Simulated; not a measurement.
# The cost of calculations on AlSiHS

AlSiHS has 4 atoms, and is taken here as neutral and with spin multiplicity 5, which need not be its ground state. A run at the CCSDT(Q)/cc-pVDZ level (59 basis functions) needed 4.4 min, on 1 thread of an Arm Neoverse V1.

Neighbour distances: Al–S 2.20 Å, Al–Si 2.35 Å, S–H 1.35 Å. Single points, computed with an electronic-structure code. Settings: cc-pVDZ (59 functions). Each one ran with 1 thread of an Arm Neoverse V1.

| Method | Energy (hartree) | Correlation energy (hartree) | Dipole (D) | Wall time | Notes |
| --- | --- | --- | --- | --- | --- |
| BLYP | −930.55396 | – | – | 6.5 s | unrestricted |
| PBE | −930.10961 | – | – | 7.5 s | unrestricted |
| B97M-V | −930.33019 | – | – | 36 s | unrestricted |
| r²SCAN | −930.48428 | – | 0.89 | 20 s | unrestricted; also forces |
| HF | −928.85741 | – | – | 4.3 s | unrestricted |
| B3LYP | −930.60775 | – | – | 9.5 s | unrestricted |
| PBE0 | −930.19050 | – | 0.75 | 12 s | unrestricted; also forces |
| ωB97M-V | −930.49462 | – | 0.79 | 29 s | unrestricted; also forces |
| B2PLYP | −930.16796 | – | – | 8.5 s | 15 frozen orbitals; unrestricted |
| MP2 | −929.07917 | −0.22402 | – | 9.5 s | 15 frozen orbitals; restricted open-shell |
| RPA@PBE | −929.26206 | −0.44259 | – | 13 s | 15 frozen orbitals; unrestricted |
| BCCD(T) | −929.12747 | −0.27231 | – | 34 s | 15 frozen orbitals; restricted open-shell |
| CCSDT(Q) | −929.13008 | −0.27492 | – | 4.4 min | 15 frozen orbitals; restricted open-shell |

No ratio to PBE is drawn for the higher levels, because of different settings or searches for a lower state. MP2 gives 82 % of the correlation energy of BCCD(T). The T1 diagnostic reaches 0.092, so coupled cluster is less dependable here than usual.

The CCSDT(Q) run was launched with `dft run in.yaml --threads 1 --pin off --events-out ev --progress --plain --max-ram 2393MiB`.

Times are wall-clock times, each measured once on a shared host, where other jobs can slow it. The times of the program are those of a development build of December 2026. Unless noted, its times include a search for a lower state from other starts. Results belong to these settings; their convergence is not shown here.
